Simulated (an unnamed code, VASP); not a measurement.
# Al47N49: results and run times by method

The system is a supercell of composition Al47N49. A run at the HSE06 level (96 atoms, 1×1×1 shifted k mesh) finished in 13 s in the unnamed code, on one NVIDIA GB200 GPU and 8 threads of an Arm Neoverse V2.

Cell: 96 atoms, edges of 9.341, 10.787 and 9.967 Å, angles of 90°, 10.46 Å³ per atom. Single point with forces, populations and analysis of states, computed with the unnamed code. Settings: plane waves to 420 eV with PAW; a 1×1×1 shifted k mesh; no spin polarisation; symmetry off. HSE06 took 13 s on one NVIDIA GB200 GPU and 8 threads of an Arm Neoverse V2. Result: gap 2.22 eV, largest force 0.692 eV/Å.

The forces show that the atoms are well away from equilibrium.

Starting cell: 96 atoms, edges of 9.341, 10.787 and 9.967 Å, angles of 90°, 10.46 Å³ per atom. Its atoms' positions may differ from those above. Relaxation of the atoms, run with VASP 6.6.1. Settings: plane waves to 520 eV with PAW (Al, N); a 1×1×1 shifted k mesh; no spin polarisation; symmetry off. PBEsol result: gap 1.32 eV.

The HSE06 run was launched with `dft run in.yaml --threads 8 --pin off --max-ram 118750MiB --runs-dir r --events-out ev --progress --plain --backend cuda --devices 0, --max-vram 170GiB`.

Each time is the wall time of a single run on a host shared with other jobs, which makes it rough. Other jobs may have used the GPU too. The times of the unnamed code are those of a development build of December 2026. Gaps lie between the cell's highest filled and lowest empty level on the k mesh. Results belong to these settings; their convergence is not shown here.
